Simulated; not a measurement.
# CH2OSi at 6 levels of theory: results, times and hardware

CH2OSi has 5 atoms, and is taken here as neutral and with spin multiplicity 1. A run at the CCSD(T)/def2-TZVPP level (132 basis functions) finished in 8.5 s, on 2 threads of an Arm Neoverse V2. Every run below took under ten seconds.

Neighbour distances: Si–C 1.87 Å, C–O 1.13 Å, Si–H 1.51 Å. Single points, run with an electronic-structure code. Settings: def2-TZVPP (132 functions). Each run used 2 threads of an Arm Neoverse V2.
- PBE-D4: 0.95 s; energy −403.75662 hartree
- r²SCAN-D4: 2.1 s; energy −403.93923 hartree
- B3LYP-D4: 1.2 s; energy −404.05356 hartree
- PBE0-D4: 1.1 s; energy −403.77414 hartree, HOMO–LUMO gap 5.00 eV
- ωB97M-V: 3.8 s; energy −403.96796 hartree
- CCSD(T) (7 frozen orbitals): 8.5 s; energy −403.36264 hartree, correlation energy −0.53730 hartree

At the same numerical settings on the same kind of machine, ωB97M-V took about 1.8 times as long as r²SCAN-D4, and CCSD(T) about 4.0 times.

The CCSD(T) run was launched with `dft run in.yaml --threads 2 --pin off --events-out ev --progress --plain --max-ram 4352MiB`.

Times are wall-clock times, each measured once on a host shared with other jobs, which makes it rough. The program was a development build of December 2026, and later builds may differ in speed. Unless noted, its times include a search for a lower state from other starts. Results belong to these settings; their convergence is not shown here.
